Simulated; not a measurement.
The cost of calculations on C3H6CuNS2

C3H6CuNS2 has 13 atoms, and is taken here as neutral and with spin multiplicity 3, which need not be its ground state. A run at the PBE0-D4/def2-TZVP level (279 basis functions) took 62 s, on 4 threads of an Intel Xeon Platinum 8488C (Sapphire Rapids).

Neighbour distances include: Cu–S 2.21 Å, Cu–N 1.81 Å, C–S 1.61 to 1.83 Å, C–N 1.19 Å. Single points, run with an electronic-structure code. Settings: def2-TZVP (279 functions); unrestricted; no search from other starts. Each run used 4 threads of an Intel Xeon Platinum 8488C (Sapphire Rapids).

Method     Energy (hartree)  Wall time  Notes
PBE-D4     −2608.81889       11 s       started from an earlier run
r²SCAN-D4  −2609.44000       22 s       started from an earlier run
PBE0-D4    −2608.86571       62 s

No ratio to PBE-D4 is drawn for r²SCAN-D4 or PBE0-D4, because of different settings or a start from an earlier run.

The PBE0-D4 run was launched with:
    dft run in.yaml --threads 4 --pin off --events-out ev --progress --plain --max-ram 4787MiB

Each time is the wall time of a single run on a shared host, where other jobs can slow it. The times of the program are those of a development build of December 2026. Results belong to these settings; their convergence is not shown here.
